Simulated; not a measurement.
# How long does CCSD(T) take for CH3BBrFO?

CH3BBrFO (SMILES BOC(F)Br) has 8 atoms, and is taken here as neutral and with spin multiplicity 1. A run at the CCSD(T)/def2-TZVPP level (214 basis functions) needed 1.9 min, on 4 threads of an Arm Neoverse V2. Every run below took under five minutes.

Neighbour distances include: C–Br 1.95 Å, C–F 1.34 Å, C–O 1.37 Å, B–O 1.36 Å. Single points, run with an electronic-structure code. Each one ran with 4 threads of an Arm Neoverse V2.

| Method | Basis | Energy (hartree) | Correlation energy (hartree) | HOMO–LUMO gap (eV) | Dipole (D) | Wall time | Notes |
| --- | --- | --- | --- | --- | --- | --- | --- |
| LDA | def2-TZVPP (214 functions) | −2808.73035 | – | 4.81 | – | 0.85 s |  |
| revPBE-D4 | def2-TZVPP (214 functions) | −2813.82103 | – | 4.98 | – | 1.4 s |  |
| B97M-V | def2-TZVPP (214 functions) | −2813.59136 | – | 5.63 | – | 7.0 s |  |
| r²SCAN-D4 | def2-TZVPP (214 functions) | −2813.97195 | – | 5.60 | 1.72 | 3.3 s | also forces |
| HSE06-D4 | def2-TZVPP (214 functions) | −2813.54481 | – | 6.48 | – | 2.2 s |  |
| PBE0-D4 | def2-TZVPP (214 functions) | −2813.55186 | – | 7.27 | – | 2.1 s |  |
| r²SCANh-D4 | def2-TZVPP (214 functions) | −2813.95850 | – | 6.44 | – | 3.5 s |  |
| PBE-QIDH | def2-TZVPP (214 functions) | −2813.20594 | – | – | – | 3.9 s | 13 frozen orbitals |
| MP2 | def2-QZVPP (407 functions) | −2812.60192 | −1.40072 | – | – | 14 s | 13 frozen orbitals |
| RPA@PBE | def2-TZVPP (214 functions) | −2812.65996 | −1.58388 | – | – | 3.5 s | 13 frozen orbitals |
| CCSD(T) | def2-TZVPP (214 functions) | −2812.22362 | −1.08279 | – | – | 1.9 min | 13 frozen orbitals |

On like hardware and at like settings, PBE-QIDH/def2-TZVPP took about 2.8 times as long as revPBE-D4/def2-TZVPP, RPA@PBE/def2-TZVPP about 2.5 times and CCSD(T)/def2-TZVPP about 83 times. No ratio to revPBE-D4/def2-TZVPP is drawn for r²SCAN-D4/def2-TZVPP or MP2/def2-QZVPP, since the runs differ in settings.

The CCSD(T)/def2-TZVPP run was launched with `dft run in.yaml --threads 4 --pin off --events-out ev --progress --plain --max-ram 10444MiB`.

Times are wall-clock times, each measured once on a shared host, where other jobs can slow it. The times of the program are those of a development build of December 2026. Unless noted, its times include a search for a lower state from other starts. The results hold for the settings shown, and need not be converged.
